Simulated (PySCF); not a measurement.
# The cost of calculations on CH2LaO

CH2LaO has 5 atoms, and is taken here with a charge of +2 and with spin multiplicity 1. A run at the TPSS level (69 basis functions) took 3.6 s in PySCF, on 2 threads of an AMD EPYC 9R14 (Zen 4), building on an earlier run. Every run below took under ten seconds.

Neighbour distances: La–O 2.46 Å, C–O 1.23 Å, C–H 1.11 Å. Single points with forces, run with PySCF 2.14.0. Settings: La lcecp-0-SVP with ECP47, O def2-SVP, C def2-SVP, H def2-SVP (69 functions); density fitting; one f electron in the core, outside the multiplicity; started from an earlier run. Each one ran with 2 threads of an AMD EPYC 9R14 (Zen 4).

| Method | Energy (hartree) | HOMO–LUMO gap (eV) | Wall time |
| --- | --- | --- | --- |
| TPSS | −139.99882 | 4.15 | 3.6 s |
| HF | −139.05174 | 13.34 | 1.1 s |

No cost ratio is given, because of a start from an earlier run.

The TPSS run was launched with `OMP_NUM_THREADS=2 python run.py`.

Times are wall-clock times, each measured once on a host shared with other jobs, which makes it rough. Results belong to these settings; their convergence is not shown here.
